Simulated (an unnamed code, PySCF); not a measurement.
How long does CCSD(T) take for AlNH3Cl3?

AlNH3Cl3 (SMILES [NH3+][Al-]([Cl])([Cl])[Cl]) has 8 atoms, and is taken here as neutral and with spin multiplicity 1. A run at the CCSD(T)/def2-TZVPP level (241 basis functions) finished in 29 s in the unnamed code, on 4 threads of an Intel Xeon 6975P-C (Granite Rapids).

Neighbour distances: Al–Cl 2.11 Å, Al–N 2.00 Å, N–H 1.02 Å. Single points, computed with the unnamed code. Each one ran with 4 threads of an Intel Xeon 6975P-C (Granite Rapids).

Method     Basis                       Energy (hartree)  Correlation energy (hartree)  HOMO–LUMO gap (eV)  Dipole (D)  Wall time  Notes
BLYP-D4    def2-TZVPP (241 functions)  −1679.91971       –                             5.53                –           1.4 s
revPBE-D4  def2-TZVPP (241 functions)  −1679.62380       –                             5.77                –           1.2 s
B97M-V     def2-TZVPP (241 functions)  −1679.51653       –                             6.40                –           4.7 s
r²SCAN-D4  def2-TZVPP (241 functions)  −1679.79698       –                             6.84                6.26        2.8 s      also forces
HSE06-D4   def2-TZVPP (241 functions)  −1679.28084       –                             7.22                –           2.2 s
PBE0-D4    def2-TZVPP (241 functions)  −1679.31330       –                             7.98                –           2.1 s
ωB97X-V    def2-TZVPP (241 functions)  −1679.67754       –                             12.27               –           4.4 s
PBE-QIDH   def2-TZVPP (241 functions)  −1678.96954       –                             –                   –           3.4 s      21 frozen orbitals
MP2        def2-QZVPP (427 functions)  −1677.97162       −0.95056                      –                   –           11 s       21 frozen orbitals
RPA@PBE    def2-TZVPP (241 functions)  −1678.33413       −1.41579                      –                   –           2.9 s      21 frozen orbitals
CCSD(T)    def2-TZVPP (241 functions)  −1677.93619       −0.96313                      –                   –           29 s       21 frozen orbitals

At the same numerical settings on the same kind of machine, PBE-QIDH/def2-TZVPP took about 2.5 times as long as BLYP-D4/def2-TZVPP, RPA@PBE/def2-TZVPP about 2.1 times and CCSD(T)/def2-TZVPP about 21 times. No ratio to BLYP-D4/def2-TZVPP is drawn for r²SCAN-D4/def2-TZVPP or MP2/def2-QZVPP, since the runs differ in settings.

Neighbour distances: Al–Cl 2.11 Å, Al–N 2.00 Å, N–H 1.02 Å. Single points, run with PySCF 2.14.0. Settings: density fitting. Each one ran with 2 threads of an Intel Xeon 6975P-C (Granite Rapids).

Method     Basis                       Energy (hartree)  Correlation energy (hartree)  HOMO–LUMO gap (eV)  Dipole (D)  Notes
PBE-D4     def2-TZVPP (241 functions)  −1679.16961       –                             5.75                6.12
r²SCAN-D4  def2-TZVPP (241 functions)  −1679.79726       –                             6.84                6.25
ωB97M-V    def2-TZVPP (241 functions)  −1679.83533       –                             11.65               6.22
PBE-QIDH   def2-TZVPP (241 functions)  −1678.96944       –                             –                   –           21 frozen orbitals
MP2        def2-TZVPP (241 functions)  −1677.84026       −0.86732                      –                   –           21 frozen orbitals
CCSD(T)    def2-TZVP (197 functions)   −1677.91701       −0.94693                      –                   –           21 frozen orbitals

The CCSD(T)/def2-TZVPP run was launched with:
    dft run in.yaml --threads 4 --pin off --events-out ev --progress --plain --max-ram 10444MiB

Each time is the wall time of a single run on a host shared with other jobs, which makes it rough. The unnamed code was a development build of December 2026, and later builds may differ in speed. Unless noted, its times include a search for a lower state from other starts. Results belong to these settings; their convergence is not shown here.
